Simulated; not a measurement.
C2H6AsIn: results and run times by method

C2H6AsIn (SMILES [CH3][In]1[CH2][AsH]1) has 10 atoms, and is taken here as neutral and with spin multiplicity 1. A run at the CCSD(T)/def2-TZVPP level (244 basis functions) finished in 4.9 min, on 4 threads of an Arm Neoverse V1. Every run below took under ten minutes.

Neighbour distances include: In–As 3.12 Å, In–C 2.24 to 2.42 Å, C–As 1.85 Å, As–H 1.53 Å. Single points, run with an electronic-structure code. Settings: core potential. Each one ran with 4 threads of an Arm Neoverse V1.

Method            Basis                       Energy (hartree)  Correlation energy (hartree)  HOMO–LUMO gap (eV)  Dipole (D)  Wall time  Notes
BLYP-D4           def2-TZVPP (244 functions)  −2505.80506       –                             1.70                –           3.0 s
revPBE-D4         def2-TZVPP (244 functions)  −2505.70022       –                             1.72                –           2.8 s
B97M-V            def2-TZVPP (244 functions)  −2505.40915       –                             1.72                –           13 s
r²SCAN-D4         def2-TZVPP (244 functions)  −2505.83480       –                             1.88                0.88        7.0 s      also forces
B3LYP-D3(BJ)-ATM  def2-TZVPP (244 functions)  −2505.95497       –                             –                   –           3.5 s
HSE06-D4          def2-TZVPP (244 functions)  −2505.44776       –                             2.28                –           4.8 s
PBE0-D4           def2-TZVPP (244 functions)  −2505.45207       –                             2.99                –           4.4 s
PBE-QIDH          def2-TZVPP (244 functions)  −2504.90065       –                             –                   –           7.0 s      15 frozen orbitals
MP2               def2-QZVPP (465 functions)  −2504.06665       −1.41963                      –                   –           39 s       15 frozen orbitals
RPA@PBE           def2-TZVPP (244 functions)  −2503.96429       −1.42775                      –                   –           8.0 s      15 frozen orbitals
CCSD(T)           def2-TZVPP (244 functions)  −2503.57940       −0.98254                      –                   –           4.9 min    15 frozen orbitals

With matching settings and hardware, PBE-QIDH/def2-TZVPP took about 2.3 times as long as BLYP-D4/def2-TZVPP, RPA@PBE/def2-TZVPP about 2.7 times and CCSD(T)/def2-TZVPP about 97 times. No ratio to BLYP-D4/def2-TZVPP is drawn for r²SCAN-D4/def2-TZVPP or MP2/def2-QZVPP, since the runs differ in settings.

The CCSD(T)/def2-TZVPP run was launched with:
    dft run in.yaml --threads 4 --pin off --events-out ev --progress --plain --max-ram 10444MiB

Each time is the wall time of a single run on a shared host, where other jobs can slow it. The program was a development build of December 2026, and later builds may differ in speed. Unless noted, its times include a search for a lower state from other starts. Results belong to these settings; their convergence is not shown here.
